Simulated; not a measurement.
# The cost of calculations on SnSiNH7

SnSiNH7 has 10 atoms, and is taken here with a charge of +1 and with spin multiplicity 2. A run at the PBE0/def2-TZVPD level (199 basis functions) took 8.4 s, on 2 threads of an Intel Xeon Platinum 8375C (Ice Lake). Every run below took under a minute.

Neighbour distances include: Sn–Si 2.60 Å, Si–N 1.74 Å, Sn–H 1.73 Å, Si–H 1.49 Å. Single point, run with an electronic-structure code. Settings: def2-TZVPD (199 functions); unrestricted; core potential. PBE0 took 8.4 s on 2 threads of an Intel Xeon Platinum 8375C (Ice Lake). Result: energy −562.28310 hartree.

Another geometry was used too. Neighbour distances include: Sn–Si 2.56 Å, Si–N 1.72 Å, Sn–H 1.71 Å, Si–H 1.49 to 1.50 Å. Single point with forces, run with an electronic-structure code. Settings: def2-mTZVPP (122 functions); unrestricted; core potential. r²SCAN50-D3(BJ)-ATM took 17 s on 2 threads of an Arm Neoverse V1. Result: energy −562.38315 hartree.

The PBE0/def2-TZVPD run was launched with `dft run input.yaml --threads 2 --pin off --max-ram 4350MiB --events-out events.jsonl --progress --plain --runs-dir runs`.

Each time is the wall time of a single run on a host shared with other jobs, which makes it rough. The times of the program are those of a development build of December 2026. Unless noted, its times include a search for a lower state from other starts. Results belong to these settings; their convergence is not shown here.
